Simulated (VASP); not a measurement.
# What PBE and r²SCAN cost for Th

The system is a periodic cell of composition Th. A run at the r²SCAN-D4 level (1 atom, 10×10×10 k mesh) took 4.6 min in VASP, with 1 MPI rank on an Intel Xeon Platinum 8488C (Sapphire Rapids). Every run below took under five minutes.

Cell: 1 atom, edges of 3.567 Å, angles of 119.9°, 119.9° and 90.2°, 32.14 Å³ per atom. Single points, run with VASP 6.6.1. Settings: plane waves to 500 eV with PAW (Th); no spin polarisation.

| Method | k mesh | Gap (eV) | Pressure (GPa) | Wall time | Hardware | Notes |
| --- | --- | --- | --- | --- | --- | --- |
| PBE | 6×6×6 | none | −0.7 | 32 s | 1 MPI rank, AMD EPYC 7571 |  |
| PBEsol | 11×11×11 | none | −2.8 | 85 s | 1 MPI rank, Intel Xeon Platinum 8259CL (Cascade Lake) | also fields on a grid |

No ratio is drawn from the two times, since the runs differ in hardware and settings.

Another cell: 1 atom, edges of 3.842 Å, angles of 119.9°, 119.9° and 90.2°, 40.18 Å³ per atom. Single point with fields on a grid, run with VASP 6.6.1. Settings: plane waves to 520 eV with PAW (Th); a 10×10×10 k mesh; no spin polarisation. r²SCAN-D4 took 4.6 min with 1 MPI rank on an Intel Xeon Platinum 8488C (Sapphire Rapids). Result: no gap, pressure −9.3 GPa.

The r²SCAN-D4 run was launched with `mpirun -np 1 vasp_std > vasp.out`.

Times are wall-clock times, each measured once on a host shared with other jobs, which makes it rough. Results belong to these settings; their convergence is not shown here.
